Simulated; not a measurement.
# Timings for C4H7NOSi: r²SCAN, CCSD(T) and more

C4H7NOSi (SMILES Oc1cc[nH]c1[SiH3]) has 14 atoms, and is taken here as neutral and with spin multiplicity 1. A run at the CCSD(T)/def2-SVP level (137 basis functions) took 29 s, on 2 threads of an Intel Xeon Platinum 8488C (Sapphire Rapids).

Neighbour distances include: Si–C 1.86 Å, C–O 1.36 Å, C–N 1.36 to 1.39 Å, C–C 1.39 to 1.42 Å. Single points, computed with an electronic-structure code. Each run used 2 threads of an Intel Xeon Platinum 8488C (Sapphire Rapids).

| Method | Basis | Energy (hartree) | Correlation energy (hartree) | Wall time | Notes |
| --- | --- | --- | --- | --- | --- |
| MP2 | def2-TZVPP (326 functions) | −575.09285 | −1.20479 | 13 s | 11 frozen orbitals |
| CCSD(T) | def2-SVP (137 functions) | −574.52465 | −1.06164 | 29 s | 11 frozen orbitals |

No ratio is drawn from the two times, since the runs differ in settings.

Another geometry was used too. Neighbour distances include: Si–C 1.86 Å, C–O 1.37 Å, C–N 1.35 to 1.37 Å, C–C 1.37 to 1.41 Å. Single point, computed with an electronic-structure code. Settings: def2-SVP (137 functions); no search from other starts. r²SCAN-D4 took 2.1 s on 2 threads of an Intel Xeon Platinum 8488C (Sapphire Rapids). Result: energy −575.60167 hartree, HOMO–LUMO gap 4.84 eV.

The CCSD(T)/def2-SVP run was launched with `dft run input.yaml --threads 2 --pin off --max-ram 5220MiB --events-out events.jsonl --progress --plain --runs-dir runs`.

Times are wall-clock times, each measured once on a shared host, where other jobs can slow it. The times of the program are those of a development build of December 2026. Unless noted, its times include a search for a lower state from other starts. Results belong to these settings; their convergence is not shown here.
